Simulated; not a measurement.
# How long does CCSD(T) take for CH3BClIn?

CH3BClIn (SMILES C[B](Cl)[In]) has 7 atoms, and is taken here as neutral and with spin multiplicity 1. A run at the CCSD(T)/def2-SVP level (87 basis functions) needed 8.7 s, on 1 thread of an Arm Neoverse V1.

Neighbour distances: In–B 2.46 Å, B–Cl 1.81 Å, B–C 1.56 Å, C–H 1.10 to 1.11 Å. Single points, run with an electronic-structure code. Settings: core potential. Each one ran with 1 thread of an Arm Neoverse V1.

| Method | Basis | Energy (hartree) | Correlation energy (hartree) | HOMO–LUMO gap (eV) | Dipole (D) | Wall time | Notes |
| --- | --- | --- | --- | --- | --- | --- | --- |
| PBE0 | def2-TZVPD (203 functions) | −714.91830 | – | 2.89 | 1.73 | 13 s | also forces |
| MP2 | def2-TZVPP (196 functions) | −713.79806 | −0.72772 | – | – | 8.4 s | 11 frozen orbitals |
| CCSD(T) | def2-SVP (87 functions) | −713.32454 | −0.48424 | – | – | 8.7 s | 11 frozen orbitals |

No ratio to PBE0/def2-TZVPD is drawn for MP2/def2-TZVPP or CCSD(T)/def2-SVP, since the runs differ in settings.

The CCSD(T)/def2-SVP run was launched with `dft run input.yaml --threads 1 --pin off --max-ram 2610MiB --events-out events.jsonl --progress --plain --runs-dir runs`.

Times are wall-clock times, each measured once on a shared host, where other jobs can slow it. The times of the program are those of a development build of December 2026. Unless noted, its times include a search for a lower state from other starts. The results hold for the settings shown, and need not be converged.
